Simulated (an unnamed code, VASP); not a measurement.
# Cs7Pb7BiBr24 at 3 levels of theory: results, times and hardware

The system is a supercell of composition Cs7Pb7BiBr24. A run at the HSE06 level (39 atoms, 1×1×1 shifted k mesh) took 25 s in the unnamed code, on one NVIDIA GB300 GPU and 8 threads of an Arm Neoverse V2.

Cell: 39 atoms, edges of 11.763 Å, angles of 90°, 41.74 Å³ per atom. Single points with forces, populations and analysis of states, computed with the unnamed code. Settings: a 1×1×1 shifted k mesh; no spin polarisation; symmetry off. Each run used one NVIDIA GB300 GPU and 8 threads of an Arm Neoverse V2.
- r²SCAN (plane waves to 500 eV with PAW): 6.9 s; gap 2.86 eV, largest force 0.058 eV/Å
- HSE06 (plane waves to 420 eV with PAW): 25 s; gap 3.30 eV, largest force 0.072 eV/Å

No ratio is drawn from the two times, since the runs differ in settings.

Cell: 39 atoms, edges of 11.763 Å, angles of 90°, 41.74 Å³ per atom. Its atoms' positions may differ from those above. Single points with forces and stress, run with VASP 6.6.1. Settings: a 1×1×1 shifted k mesh; no spin polarisation; symmetry off.
- PBEsol (plane waves to 520 eV with PAW (Bi_d, Br, Cs_sv, Pb_d)): gap 2.43 eV, pressure −0.7 GPa, largest force 0.040 eV/Å
- r²SCAN (plane waves to 440 eV with PAW (Bi_d, Br, Cs_sv, Pb_d); also fields on a grid): gap 2.86 eV, pressure 0.1 GPa, largest force 0.088 eV/Å

The HSE06 run was launched with `dft run in.yaml --threads 8 --pin off --max-ram 118750MiB --runs-dir r --events-out ev --progress --plain --backend cuda --devices 0,`.

Each time is the wall time of a single run on a host shared with other jobs, which makes it rough. Other jobs may have used the GPU too. The unnamed code was a development build of December 2026, and later builds may differ in speed. Gaps lie between the cell's highest filled and lowest empty level on the k mesh. Results belong to these settings; their convergence is not shown here.
